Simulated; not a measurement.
# Timings for SnH2SeF: r²SCAN, CCSD(T) and more

SnH2SeF (SMILES [F][Sn][SeH2+]) has 5 atoms, and is taken here with a charge of +1 and with spin multiplicity 1. A run at the CCSD(T)/def2-TZVPP level (157 basis functions) took 57 s, on 2 threads of an Arm Neoverse V2. Every run below took under a minute.

Neighbour distances: Sn–Se 2.94 Å, Sn–F 1.93 Å, Se–H 1.48 Å. Single points, computed with an electronic-structure code. Settings: core potential. Hardware for each run: 2 threads of an Arm Neoverse V2.

| Method | Basis | Energy (hartree) | Correlation energy (hartree) | HOMO–LUMO gap (eV) | Wall time | Notes |
| --- | --- | --- | --- | --- | --- | --- |
| PBE0 | def2-TZVPD (171 functions) | −2716.36453 | – | 5.01 | 4.8 s | also forces |
| CCSD(T) | def2-TZVPP (157 functions) | −2714.50833 | −0.85436 | – | 57 s | 14 frozen orbitals |

No ratio is drawn from the two times, since the runs differ in settings.

Another geometry was used too. Neighbour distances: Sn–Se 2.75 Å, Sn–F 2.02 Å, Se–H 1.45 to 1.47 Å. Single point, run with an electronic-structure code. Settings: def2-SVP (82 functions); no search from other starts; core potential. r²SCAN-D4 took 1.2 s on 2 threads of an Arm Neoverse V2. Result: energy −2716.31300 hartree.

The CCSD(T)/def2-TZVPP run was launched with `dft run input.yaml --threads 2 --pin off --max-ram 4350MiB --events-out events.jsonl --progress --plain --runs-dir runs`.

Each time is the wall time of a single run on a shared host, where other jobs can slow it. The program was a development build of December 2026, and later builds may differ in speed. Unless noted, its times include a search for a lower state from other starts. The results hold for the settings shown, and need not be converged.
